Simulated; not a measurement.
# What PBE and PBE0 cost for C8H15BF4N2

C8H15BF4N2 has 30 atoms, and is taken here with a charge of −1 and with spin multiplicity 2. A run at the PBE0-D4/def2-SVP level (285 basis functions) took 34 s, on 4 threads of an Arm Neoverse V1.

Neighbour distances: B–F 1.37 to 1.45 Å, C–N 1.34 to 1.47 Å, C–C 1.38 to 1.53 Å, C–H 1.09 to 1.11 Å. No bond of normal length joins C8H15N2 and BF4, which come within 1.93 Å. Single points, run with an electronic-structure code. Settings: def2-SVP (285 functions); unrestricted; no search from other starts. Each run used 4 threads of an Arm Neoverse V1.
- PBE-D4 (started from an earlier run): 24 s; energy −846.23865 hartree
- PBE0-D4: 34 s; energy −846.29815 hartree

No cost ratio is given, since the runs differ in settings. The highest filled level lies above zero in at least one run, where the extra charge is then held only by the finite basis.

The PBE0-D4 run was launched with `dft run in.yaml --threads 4 --pin off --events-out ev --progress --plain --max-ram 6963MiB`.

Each time is the wall time of a single run on a host shared with other jobs, which makes it rough. The program was a development build of December 2026, and later builds may differ in speed. The results hold for the settings shown, and need not be converged.
